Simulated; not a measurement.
# What HF and r²SCAN cost for C3H2MgO

C3H2MgO has 7 atoms, and is taken here as neutral and with spin multiplicity 1. A run at the r²SCAN-D4/def2-SVP level (84 basis functions) needed 1.7 s, on 1 thread of an Intel Xeon Platinum 8488C (Sapphire Rapids). Every run below took under ten seconds.

Neighbour distances include: Mg–O 2.27 Å, Mg–C 2.07 to 2.20 Å, C–O 1.24 Å, C–C 1.38 to 1.55 Å. Single points, run with an electronic-structure code. Each one ran with 1 thread of an Intel Xeon Platinum 8488C (Sapphire Rapids).

| Method | Basis | Energy (hartree) | Wall time | Notes |
| --- | --- | --- | --- | --- |
| r²SCAN-D4 | def2-SVP (84 functions) | −390.32794 | 1.7 s | no search from other starts |
| HF | STO-3G (31 functions) | −384.05945 | 0.18 s |  |

No ratio is drawn from the two times, since the runs differ in settings.

The r²SCAN-D4/def2-SVP run was launched with `dft run input.yaml --threads 1 --pin off --max-ram 2610MiB --events-out events.jsonl --progress --plain --runs-dir runs`.

Each time is the wall time of a single run on a shared host, where other jobs can slow it. The program was a development build of December 2026, and later builds may differ in speed. Unless noted, its times include a search for a lower state from other starts. The results hold for the settings shown, and need not be converged.
